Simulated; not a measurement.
What PBE and PBE0 cost for Be3

Be3 has 3 atoms, and is taken here as neutral and with spin multiplicity 1. A run at the PBE0/def2-TZVP level (57 basis functions) finished in 0.30 s, on 4 threads of an Arm Neoverse V1. Every run below took under ten seconds.

Neighbour distances: Be–Be 2.19 Å. Single points, run with an electronic-structure code. Settings: def2-TZVP (57 functions). Each one ran with 4 threads of an Arm Neoverse V1.

Method  Energy (hartree)  HOMO–LUMO gap (eV)  Wall time  Notes
PBE     −43.92797         0.28                0.30 s     no search from other starts; started from an earlier run
r²SCAN  −43.98118         0.41                0.71 s     no search from other starts; started from an earlier run
PBE0    −43.93631         1.51                0.30 s

No ratio to PBE is drawn for r²SCAN or PBE0, because of different settings or a start from an earlier run.

The PBE0 run was launched with:
    dft run in.yaml --threads 4 --pin off --events-out ev --progress --plain --max-ram 3916MiB

Times are wall-clock times, each measured once on a host shared with other jobs, which makes it rough. The times of the program are those of a development build of December 2026. Unless noted, its times include a search for a lower state from other starts. The results hold for the settings shown, and need not be converged.
